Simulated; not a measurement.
# What BLYP and CCSD(T) cost for C2H6FGaO

C2H6FGaO (SMILES C[CH2][Ga]([OH])[F]) has 11 atoms, and is taken here as neutral and with spin multiplicity 1. A run at the CCSD(T)/def2-TZVPP level (256 basis functions) finished in 5.4 min, on 4 threads of an Arm Neoverse V1. Every run below took under ten minutes.

Neighbour distances include: Ga–F 1.75 Å, Ga–O 1.78 Å, Ga–C 1.96 Å, C–C 1.52 Å. Single points, run with an electronic-structure code. Each run used 4 threads of an Arm Neoverse V1.

| Method | Basis | Energy (hartree) | Correlation energy (hartree) | HOMO–LUMO gap (eV) | Dipole (D) | Wall time | Notes |
| --- | --- | --- | --- | --- | --- | --- | --- |
| BLYP-D4 | def2-TZVPP (256 functions) | −2179.95738 | – | 5.52 | – | 2.3 s |  |
| revPBE-D4 | def2-TZVPP (256 functions) | −2179.73256 | – | 5.68 | – | 2.4 s |  |
| B97M-V | def2-TZVPP (256 functions) | −2179.50833 | – | 6.07 | – | 12 s |  |
| r²SCAN-D4 | def2-TZVPP (256 functions) | −2179.80275 | – | 6.31 | 4.18 | 6.5 s | also forces |
| HSE06-D4 | def2-TZVPP (256 functions) | −2179.40221 | – | 7.12 | – | 4.4 s |  |
| PBE0-D4 | def2-TZVPP (256 functions) | −2179.41546 | – | 7.89 | – | 3.9 s |  |
| ωB97X-V | def2-TZVPP (256 functions) | −2179.67927 | – | 12.21 | – | 10 s |  |
| B2PLYP | def2-TZVPP (256 functions) | −2179.39981 | – | – | – | 7.0 s | 13 frozen orbitals |
| MP2 | def2-QZVPP (497 functions) | −2178.41300 | −1.38876 | – | – | 31 s | 13 frozen orbitals |
| RPA@PBE | def2-TZVPP (256 functions) | −2178.56975 | −1.67492 | – | – | 6.5 s | 13 frozen orbitals |
| CCSD(T) | def2-TZVPP (256 functions) | −2178.10379 | −1.13249 | – | – | 5.4 min | 13 frozen orbitals |

At the same numerical settings on the same kind of machine, B2PLYP/def2-TZVPP took about 3.0 times as long as BLYP-D4/def2-TZVPP, RPA@PBE/def2-TZVPP about 2.8 times and CCSD(T)/def2-TZVPP about 140 times. No ratio to BLYP-D4/def2-TZVPP is drawn for r²SCAN-D4/def2-TZVPP or MP2/def2-QZVPP, since the runs differ in settings.

The CCSD(T)/def2-TZVPP run was launched with `dft run in.yaml --threads 4 --pin off --events-out ev --progress --plain --max-ram 10444MiB`.

Times are wall-clock times, each measured once on a host shared with other jobs, which makes it rough. The times of the program are those of a development build of December 2026. Unless noted, its times include a search for a lower state from other starts. Results belong to these settings; their convergence is not shown here.
